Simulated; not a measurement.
# Timings for Zn4O4: PBE, RPA@PBE and more

Zn4O4 has 8 atoms, and is taken here as neutral and with spin multiplicity 1. A run at the RPA@PBE/def2-TZVP level (316 basis functions) finished in 22 s, on 4 threads of an Arm Neoverse V1, building on an earlier run. Every run below took under a minute.

Neighbour distances: Zn–Zn 2.82 Å, Zn–O 1.78 Å. Single points, run with an electronic-structure code. Settings: def2-TZVP (316 functions); no search from other starts; started from an earlier run. Hardware for each run: 4 threads of an Arm Neoverse V1.

| Method | Energy (hartree) | Correlation energy (hartree) | HOMO–LUMO gap (eV) | Wall time | Notes |
| --- | --- | --- | --- | --- | --- |
| PBE-D4 | −7417.39206 | – | 2.90 | 7.0 s |  |
| revPBE-D4 | −7418.18605 | – | 2.92 | 7.0 s |  |
| r²SCAN-D4 | −7418.56181 | – | 3.37 | 15 s |  |
| HF | −7410.86068 | – | 11.99 | 18 s |  |
| PBE0-D4 | −7417.42713 | – | 5.29 | 38 s | also forces |
| ωB97X-V | −7417.95830 | – | 9.67 | 35 s |  |
| MP2 | −7413.54924 | −2.68847 | – | 20 s | 40 frozen orbitals |
| RPA@PBE | −7414.15885 | −3.52366 | – | 22 s | 40 frozen orbitals |

No ratio to PBE-D4 is drawn for the higher levels, because of different settings or a start from an earlier run.

The RPA@PBE run was launched with `dft run in.yaml --threads 4 --pin off --events-out ev --progress --plain --max-ram 4787MiB`.

Times are wall-clock times, each measured once on a shared host, where other jobs can slow it. The program was a development build of December 2026, and later builds may differ in speed. Results belong to these settings; their convergence is not shown here.
